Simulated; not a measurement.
# Timings for Li64S33: r²SCAN and HSE06

The system is a supercell of composition Li64S33 with a charge of +1 per cell. A run at the HSE06 level (97 atoms, 1×1×1 shifted k mesh) needed 61 s, on one NVIDIA GB300 GPU and 8 threads of an Arm Neoverse V2. Every run below took under five minutes.

Cell: 97 atoms, edges of 11.314 Å, angles of 90°, 14.93 Å³ per atom. Single points with forces, populations and analysis of states, run with an electronic-structure code. Settings: a 1×1×1 shifted k mesh; spin-polarised; symmetry off. Hardware for each run: one NVIDIA GB300 GPU and 8 threads of an Arm Neoverse V2.

| Method | Basis | Gap (eV) | Largest force (eV/Å) | Net moment (μB) | Wall time |
| --- | --- | --- | --- | --- | --- |
| r²SCAN | PAW, 500 eV | 0.99 | 0.057 | 3.00 | 12 s |
| HSE06 | PAW, 420 eV | – | 0.098 | – | 61 s |

No ratio is drawn from the two times, since the runs differ in settings. At one k point in this cell, the results of HSE06 may be off.

The HSE06 run was launched with `dft run in.yaml --threads 8 --pin off --max-ram 118750MiB --runs-dir r --events-out ev --progress --plain --backend cuda --devices 0,`.

Times are wall-clock times, each measured once on a shared host, where other jobs can slow it. Other jobs may have used the GPU too. The times of the program are those of a development build of December 2026. With spin, its times can include a search for a lower state. Gaps lie between the cell's highest filled and lowest empty level on the k mesh. Results belong to these settings; their convergence is not shown here.
